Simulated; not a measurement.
# Timings for Si3H2F2: HF and r²SCAN

Si3H2F2 (SMILES F[Si](F)=[Si]=[SiH2]) has 7 atoms, and is taken here as neutral and with spin multiplicity 1. A run at the r²SCAN-D4/def2-SVP level (92 basis functions) took 3.3 s, on 1 thread of an Arm Neoverse V2. Every run below took under ten seconds.

Neighbour distances: Si–Si 2.22 Å, Si–F 1.62 to 1.63 Å, Si–H 1.48 Å. Single points, run with an electronic-structure code. Each run used 1 thread of an Arm Neoverse V2.

| Method | Basis | Energy (hartree) | HOMO–LUMO gap (eV) | Wall time | Notes |
| --- | --- | --- | --- | --- | --- |
| r²SCAN-D4 | def2-SVP (92 functions) | −1068.79022 | 2.26 | 3.3 s | no search from other starts |
| HF | STO-3G (39 functions) | −1053.90074 | – | 0.26 s |  |

No ratio is drawn from the two times, since the runs differ in settings.

The r²SCAN-D4/def2-SVP run was launched with `dft run input.yaml --threads 1 --pin off --max-ram 2610MiB --events-out events.jsonl --progress --plain --runs-dir runs`.

Times are wall-clock times, each measured once on a shared host, where other jobs can slow it. The times of the program are those of a development build of December 2026. Unless noted, its times include a search for a lower state from other starts. Results belong to these settings; their convergence is not shown here.
